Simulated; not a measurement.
# The cost of calculations on CH2B2Cl

CH2B2Cl has 6 atoms, and is taken here with a charge of −1 and with spin multiplicity 1. A run at the CCSD(T)/def2-TZVPPD level (196 basis functions) finished in 62 s, on 2 threads of an Arm Neoverse V1. Every run below took under five minutes.

Neighbour distances: C–Cl 1.62 Å, B–Cl 1.89 Å, B–B 1.56 Å, B–H 1.20 Å. Single points, run with an electronic-structure code. Settings: def2-TZVPPD (196 functions). Each one ran with 2 threads of an Arm Neoverse V1.
- PBE-D4: 3.4 s; energy −548.67440 hartree
- r²SCAN-D4: 5.5 s; energy −548.89028 hartree
- B3LYP-D4: 3.7 s; energy −549.00386 hartree
- PBE0-D4: 3.4 s; energy −548.70091 hartree, HOMO–LUMO gap 2.91 eV
- ωB97M-V: 28 s; energy −548.89243 hartree
- CCSD(T) (8 frozen orbitals): 62 s; energy −548.25015 hartree, correlation energy −0.66352 hartree

At the same numerical settings on the same kind of machine, r²SCAN-D4 took about 1.6 times as long as PBE-D4, ωB97M-V about 8.1 times and CCSD(T) about 18 times. The highest filled level lies above zero in at least one run, where the extra charge is then held only by the finite basis.

The CCSD(T) run was launched with `dft run in.yaml --threads 2 --pin off --events-out ev --progress --plain --max-ram 4352MiB`.

Each time is the wall time of a single run on a host shared with other jobs, which makes it rough. The program was a development build of December 2026, and later builds may differ in speed. Unless noted, its times include a search for a lower state from other starts. Results belong to these settings; their convergence is not shown here.
